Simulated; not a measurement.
# The cost of calculations on C6H4FN

C6H4FN (SMILES N#CC1=CC(F)=CC1) has 12 atoms, and is taken here as neutral and with spin multiplicity 1. A run at the CCSD(T)/def2-SVP level (132 basis functions) took 22 s, on 4 threads of an Arm Neoverse V1. Every run below took under a minute.

Neighbour distances: C–F 1.33 Å, C–N 1.17 Å, C–C 1.36 to 1.51 Å, C–H 1.09 to 1.11 Å. Single points, computed with an electronic-structure code. Each one ran with 4 threads of an Arm Neoverse V1.
- PBE0 (def2-SVPD, 195 functions; also forces): 4.5 s; energy −384.88760 hartree, HOMO–LUMO gap 5.00 eV, dipole 3.40 D
- MP2 (def2-TZVPP, 304 functions; 8 frozen orbitals): 7.5 s; energy −384.88742 hartree, correlation energy −1.36785 hartree
- CCSD(T) (def2-SVP, 132 functions; 8 frozen orbitals): 22 s; energy −384.26882 hartree, correlation energy −1.19232 hartree

No ratio to PBE0/def2-SVPD is drawn for MP2/def2-TZVPP or CCSD(T)/def2-SVP, since the runs differ in settings.

Another geometry was used too. Neighbour distances: C–F 1.34 Å, C–N 1.15 Å, C–C 1.34 to 1.50 Å, C–H 1.07 to 1.09 Å. Single point, run with an electronic-structure code. Settings: def2-SVP (132 functions); no search from other starts. r²SCAN-D4 took 1.6 s on 4 threads of an Arm Neoverse V1. Result: energy −385.08764 hartree.

The CCSD(T)/def2-SVP run was launched with `dft run input.yaml --threads 4 --pin off --max-ram 7830MiB --events-out events.jsonl --progress --plain --runs-dir runs`.

Times are wall-clock times, each measured once on a host shared with other jobs, which makes it rough. The program was a development build of December 2026, and later builds may differ in speed. Unless noted, its times include a search for a lower state from other starts. The results hold for the settings shown, and need not be converged.
